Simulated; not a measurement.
The cost of calculations on ZnGeN2

The system is a crystal of composition ZnGeN2. A run at the HSE06 level (16 atoms, 4×2×4 k mesh) finished in 5.2 min, on 8 threads of an AMD EPYC (Zen 3). Every run below took under ten minutes.

Cell: 16 atoms, space group Pna2_1, edges of 5.445, 6.409 and 5.187 Å, angles of 90°, 11.31 Å³ per atom. Single points with bands on a path, run with an electronic-structure code. Settings: no spin polarisation.

Method  Basis        k mesh  Gap (eV)  Pressure (GPa)  Largest force (eV/Å)  Wall time  Hardware                     Notes
PBEsol  PAW, 420 eV  4×2×4   1.81      0.0             0.020                 10 s       8 threads, AMD EPYC (Zen 3)  also forces and stress
r²SCAN  PAW, 500 eV  6×4×6   2.26      0.2             0.227                 82 s       4 threads, AMD EPYC (Zen 3)  also forces and stress
HSE06   PAW, 420 eV  4×2×4   3.22      –               –                     5.2 min    8 threads, AMD EPYC (Zen 3)

No ratio to PBEsol is drawn for r²SCAN or HSE06, since the runs differ in hardware or settings. The gap is 1.41 eV wider with HSE06 than with PBEsol.

Starting cell: 16 atoms, space group Pna2_1, edges of 5.510, 6.492 and 5.248 Å, angles of 90°, 11.73 Å³ per atom. Relaxations of cell and atoms, computed with an electronic-structure code. Settings: a 6×4×6 k mesh; no spin polarisation. Each run used 8 threads of an Intel Xeon at 2.7 GHz.

Method      Basis        Relaxed volume (Å³/atom)  Gap (eV)  Wall time
PBE-D3(BJ)  PAW, 420 eV  11.47                     1.79      97 s
r²SCAN      PAW, 500 eV  11.35                     2.30      1.8 min

No ratio is drawn from the two times, since the runs differ in settings.

The HSE06 run was launched with:
    dft run input.yaml --threads 8 --pin off --max-ram 22528MiB --backend cpu --events-out ev --progress --plain --runs-dir out

Times are wall-clock times, each measured once on a host shared with other jobs, which makes it rough. The times of the program are those of a development build of December 2026. Gaps are read on the k mesh, which can miss the band edges. The results hold for the settings shown, and need not be converged.
